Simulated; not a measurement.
# Timings for TaVTl6S8: PBE and r²SCAN

The system is a crystal of composition TaVTl6S8. A run at the r²SCAN level (16 atoms, 4×4×4 k mesh) took 80 s, on 1 thread of an Intel Xeon Platinum 8488C (Sapphire Rapids). Every run below took under five minutes.

Cell: 16 atoms, space group P-43m, edges of 7.756 Å, angles of 90°, 29.17 Å³ per atom. Single points with forces, stress, populations and field gradients, run with an electronic-structure code. Settings: a 4×4×4 k mesh; no spin polarisation. Each run used 1 thread of an Intel Xeon Platinum 8488C (Sapphire Rapids).
- PBE (plane waves to 420 eV with PAW): 35 s; gap 2.01 eV, pressure 0.0 GPa, largest force 0.059 eV/Å
- r²SCAN (plane waves to 500 eV with PAW): 80 s; gap 2.23 eV, pressure −1.1 GPa, largest force 0.205 eV/Å

No cost ratio is given, since the runs differ in settings.

The r²SCAN run was launched with `dft run input.yaml --threads 1 --pin off --max-ram 2560MiB --backend cpu --events-out ev --progress --plain --runs-dir out`.

Times are wall-clock times, each measured once on a shared host, where other jobs can slow it. The times of the program are those of a development build of December 2026. Gaps are read on the k mesh, which can miss the band edges. The results hold for the settings shown, and need not be converged.
